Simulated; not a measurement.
# BeH2: results and run times by method

BeH2 has 3 atoms, and is taken here with a charge of +1 and with spin multiplicity 4, which need not be its ground state. A run at the CCSD(T)/cc-pVQZ level (115 basis functions) took 22 s, on 1 thread of an Intel Xeon Platinum 8581C (Emerald Rapids). Every run below took under a minute.

Neighbour distances: Be–H 1.41 Å. Single points, computed with an electronic-structure code. Each one ran with 1 thread of an Intel Xeon Platinum 8581C (Emerald Rapids).

| Method | Basis | Energy (hartree) | Correlation energy (hartree) | Wall time | Notes |
| --- | --- | --- | --- | --- | --- |
| PBE | cc-pVQZ (115 functions) | −15.24843 | – | 1.4 s | unrestricted |
| revPBE | cc-pVQZ (115 functions) | −15.28631 | – | 1.6 s | unrestricted |
| r²SCAN | cc-pVQZ (115 functions) | −15.28041 | – | 2.3 s | unrestricted; also forces |
| HF | cc-pVQZ (115 functions) | −15.21828 | – | 0.30 s | unrestricted |
| B3LYP | cc-pVQZ (115 functions) | −15.28782 | – | 0.88 s | unrestricted |
| PBE0 | cc-pVQZ (115 functions) | −15.25865 | – | 1.0 s | unrestricted; also forces |
| ωB97M-V | cc-pVQZ (115 functions) | −15.25108 | – | 2.1 s | unrestricted; also forces |
| B2PLYP | cc-pVQZ (115 functions) | −15.25964 | – | 1.3 s | 1 frozen orbital; unrestricted |
| RPA@PBE | cc-pVQZ (115 functions) | −15.28789 | −0.07472 | 2.4 s | 1 frozen orbital; unrestricted |
| CCSD(T) | cc-pVQZ (115 functions) | −15.22536 | −0.00708 | 22 s | 1 frozen orbital; unrestricted; also forces |
| CCSDTQ | 6-31G (13 functions) | −15.19296 | −0.00127 | 1.7 s | 1 frozen orbital; restricted open-shell |

No ratio to PBE/cc-pVQZ is drawn for the higher levels, because of different settings or searches for a lower state.

The CCSD(T)/cc-pVQZ run was launched with `dft run in.yaml --threads 1 --pin off --events-out ev --progress --plain --max-ram 2393MiB`.

Each time is the wall time of a single run on a shared host, where other jobs can slow it. The times of the program are those of a development build of December 2026. Unless noted, its times include a search for a lower state from other starts. Results belong to these settings; their convergence is not shown here.
